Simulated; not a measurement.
# C2H7OSb at 2 levels of theory: results, times and hardware

C2H7OSb has 11 atoms, and is taken here as neutral and with spin multiplicity 1. A run at the r²SCAN-D4/def2-SVP level (103 basis functions) took 1.6 s, on 2 threads of an Arm Neoverse V1.

Neighbour distances include: C–Sb 2.09 Å, C–C 1.20 Å, Sb–H 1.68 to 1.69 Å, O–H 0.96 Å. No bond of normal length joins C2H3Sb, H2O, H and H, which come within 0.78 Å. Single points, computed with an electronic-structure code. Hardware for each run: 2 threads of an Arm Neoverse V1.

| Method | Basis | Energy (hartree) | Wall time | Notes |
| --- | --- | --- | --- | --- |
| r²SCAN-D4 | def2-SVP (103 functions) | −395.63528 | 1.6 s | no search from other starts; core potential |
| HF | STO-3G (49 functions) | −6403.89480 | 0.32 s |  |

No cost ratio is given, since the runs differ in settings.

The r²SCAN-D4/def2-SVP run was launched with `dft run input.yaml --threads 2 --pin off --max-ram 4350MiB --events-out events.jsonl --progress --plain --runs-dir runs`.

Times are wall-clock times, each measured once on a host shared with other jobs, which makes it rough. The program was a development build of December 2026, and later builds may differ in speed. Unless noted, its times include a search for a lower state from other starts. Results belong to these settings; their convergence is not shown here.
